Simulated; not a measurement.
# Si52C: results and run times by method

The system is a supercell of composition Si52C with a charge of −1 per cell. A run at the HSE06 level (53 atoms, 1×1×1 shifted k mesh) finished in 19 s, on one NVIDIA H100 GPU and 2 threads of an AMD EPYC 7R13 (Zen 3). Every run below took under a minute.

Cell: 53 atoms, edges of 11.603 Å, angles of 60°, 20.84 Å³ per atom. Single points with forces, computed with an electronic-structure code. Settings: spin-polarised; total moment held. Hardware for each run: one NVIDIA H100 GPU and 2 threads of an AMD EPYC 7R13 (Zen 3).
- PBE (plane waves to 420 eV with PAW (an earlier set); 2×2×2 shifted mesh): 4.5 s; gap 0.05 eV, largest force 0.497 eV/Å, net moment 1.00 μB
- r²SCAN (plane waves to 500 eV with PAW (an earlier set); 1×1×1 shifted mesh): 3.3 s; gap 0.37 eV, largest force 0.226 eV/Å, net moment 1.00 μB
- HSE06 (plane waves to 420 eV with PAW (an earlier set); 1×1×1 shifted mesh): 19 s; largest force 0.261 eV/Å

No ratio to PBE is drawn for r²SCAN or HSE06, since the runs differ in settings. At one k point in this cell, the results of HSE06 may be off.

Each time is the wall time of a single run on a host shared with other jobs, which makes it rough. Other jobs may have used the GPU too. The times of the program are those of a development build of December 2026. With spin, its times can include a search for a lower state. Gaps lie between the cell's highest filled and lowest empty level on the k mesh. Results belong to these settings; their convergence is not shown here.
